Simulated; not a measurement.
Cd6Si6P11Br at 2 levels of theory: results, times and hardware

The system is a supercell of composition Cd6Si6P11Br with a charge of +1 per cell. A run at the HSE06 level (24 atoms, 1×1×1 shifted k mesh) finished in 18 s, on one NVIDIA H100 GPU and 4 threads of an AMD EPYC 7R13 (Zen 3).

Cell: 24 atoms, edges of 6.595, 6.595 and 19.786 Å, angles of 129.3°, 129.3° and 74.5°, 20.91 Å³ per atom. Single point with forces, populations and analysis of states, run with an electronic-structure code. Settings: plane waves to 420 eV with PAW; a 1×1×1 shifted k mesh; spin-polarised; symmetry off. HSE06 took 18 s on one NVIDIA H100 GPU and 4 threads of an AMD EPYC 7R13 (Zen 3). Result: largest force 0.290 eV/Å.

At one k point in this cell, the results of HSE06 may be off.

Starting cell: 24 atoms, edges of 6.595, 6.595 and 19.786 Å, angles of 129.3°, 129.3° and 74.5°, 20.91 Å³ per atom. Its atoms' positions may differ from those above. Relaxation of the atoms, run with an electronic-structure code. Further output: populations. Settings: plane waves to 420 eV with PAW; a 1×1×1 shifted k mesh; spin-polarised; symmetry off. PBEsol took 12 s on one NVIDIA H100 GPU and 4 threads of an AMD EPYC 7R13 (Zen 3). Result: gap 0.32 eV, net moment 1.00 μB.

The HSE06 run was launched with:
    dft run in.yaml --threads 4 --pin off --max-ram 42750MiB --runs-dir r --events-out ev --progress --plain --backend cuda --devices 0, --max-vram 37GiB

Times are wall-clock times, each measured once on a host shared with other jobs, which makes it rough. Other jobs may have used the GPU too. The times of the program are those of a development build of December 2026. With spin, its times can include a search for a lower state. Gaps lie between the cell's highest filled and lowest empty level on the k mesh. The 1×1×1 mesh is coarse, and a denser one would cost more. Results belong to these settings; their convergence is not shown here.
